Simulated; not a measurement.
# Li16SrNb15O47: results and run times by method

The system is a supercell of composition Li16SrNb15O47 with a charge of +1 per cell. A run at the HSE06 level (79 atoms, 1×1×1 k mesh) finished in 69 s, on 8 threads of an Arm Neoverse V2, building on an earlier run. Every run below took under five minutes.

Cell: 79 atoms, edges of 11.101 Å, angles of 55.7°, 11.04 Å³ per atom. Single points with forces, run with an electronic-structure code. Settings: a 1×1×1 k mesh; no spin polarisation. Hardware for each run: 8 threads of an Arm Neoverse V2.

| Method | Basis | Gap (eV) | Largest force (eV/Å) | Wall time | Notes |
| --- | --- | --- | --- | --- | --- |
| PBE | PAW (an earlier set), 420 eV | 3.17 | 0.031 | 2.7 s | started from an earlier run |
| r²SCAN | PAW (an earlier set), 500 eV | 3.61 | 0.325 | 12 s |  |
| HSE06 | PAW (an earlier set), 420 eV | 4.76 | 0.939 | 69 s | started from an earlier run; also populations and analysis of states |

No ratio to PBE is drawn for r²SCAN or HSE06, since the runs differ in settings. From PBE to HSE06 the gap goes from 3.17 to 4.76 eV.

The HSE06 run was launched with `dft run input.yaml --threads 8 --pin off --max-ram 18841MiB --backend cpu --events-out ev --progress --plain --runs-dir out`.

Times are wall-clock times, each measured once on a host shared with other jobs, which makes it rough. The times of the program are those of a development build of December 2026. Gaps lie between the cell's highest filled and lowest empty level on the k mesh. The 1×1×1 mesh is coarse, and a denser one would cost more. Results belong to these settings; their convergence is not shown here.
